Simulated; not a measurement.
# GaPH at 13 levels of theory: results, times and hardware

GaPH has 3 atoms, and is taken here with a charge of +1 and with spin multiplicity 3, which need not be its ground state. A run at the CCSDT(Q)/cc-pVDZ level (50 basis functions) finished in 12 s, on 1 thread of an Arm Neoverse N1. Every run below took under a minute.

Neighbour distances: Ga–P 2.13 Å, Ga–H 1.55 Å. Single points, run with an electronic-structure code. Settings: cc-pVDZ (50 functions). Hardware for each run: 1 thread of an Arm Neoverse N1.

| Method | Energy (hartree) | Correlation energy (hartree) | Wall time | Notes |
| --- | --- | --- | --- | --- |
| PBE | −2265.97047 | – | 2.4 s | unrestricted |
| B97M-V | −2265.96472 | – | 9.5 s | unrestricted |
| r²SCAN | −2266.38047 | – | 7.5 s | unrestricted; also forces |
| HF | −2264.24793 | – | 3.1 s | unrestricted |
| B3LYP | −2266.48983 | – | 3.3 s | unrestricted |
| HSE06 | −2266.03416 | – | 3.9 s | unrestricted |
| ωB97M-V | −2266.29659 | – | 18 s | unrestricted; also forces |
| B2PLYP | −2265.87617 | – | 3.4 s | 19 frozen orbitals; unrestricted |
| MP2 | −2264.36112 | −0.11806 | 6.5 s | 19 frozen orbitals; restricted open-shell; also forces |
| RPA@PBE | −2264.46214 | −0.24335 | 3.0 s | 19 frozen orbitals; unrestricted |
| FIC-NEVPT4(SD)(2,6) | −2264.39102 | – | 6.0 s | frozen core; restricted open-shell |
| CCSD(T) | −2264.39386 | −0.14593 | 5.5 s | 19 frozen orbitals; unrestricted; also forces |
| CCSDT(Q) | −2264.39513 | −0.14720 | 12 s | 19 frozen orbitals; unrestricted |

No ratio to PBE is drawn for the higher levels, because of different settings or searches for a lower state. CCSDT(Q) lies 1.27 millihartree below CCSD(T).

The CCSDT(Q) run was launched with `dft run in.yaml --threads 1 --pin off --events-out ev --progress --plain --max-ram 2393MiB`.

Times are wall-clock times, each measured once on a host shared with other jobs, which makes it rough. The times of the program are those of a development build of December 2026. Unless noted, its times include a search for a lower state from other starts. The results hold for the settings shown, and need not be converged.
